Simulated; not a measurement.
# Timings for CHBrINSi: MP2, CCSD(T) and more

CHBrINSi (SMILES Br[Si]1(I)C=N1) has 6 atoms, and is taken here as neutral and with spin multiplicity 1. A run at the CCSD(T)/STO-3G level (65 basis functions) finished in 11 s, on 1 thread of an Arm Neoverse N1.

Neighbour distances include: Si–I 2.40 Å, Si–Br 2.19 Å, Si–N 1.76 Å, Si–C 1.76 Å. The geometry need not be a minimum. Single points with forces, computed with an electronic-structure code. Settings: STO-3G (65 functions). Each one ran with 1 thread of an Arm Neoverse N1.

| Method | Energy (hartree) | Correlation energy (hartree) | Wall time | Notes |
| --- | --- | --- | --- | --- |
| MP2 | −9772.87487 | −0.17892 | 6.9 s | 34 frozen orbitals |
| CCSD | −9772.90192 | −0.20597 | 9.6 s | 34 frozen orbitals |
| CCSD(T) | −9772.90631 | −0.21036 | 11 s | 34 frozen orbitals |

On like hardware and at like settings, CCSD(T) took about 1.6 times as long as MP2. MP2 gives 85 % of the correlation energy of CCSD(T).

The CCSD(T) run was launched with `dft run run.yaml --threads 1 --pin off --max-ram 2610MiB --events-out events.jsonl --progress --plain --runs-dir runs`.

Times are wall-clock times, each measured once on a shared host, where other jobs can slow it. The program was a development build of December 2026, and later builds may differ in speed. Unless noted, its times include a search for a lower state from other starts. The results hold for the settings shown, and need not be converged.
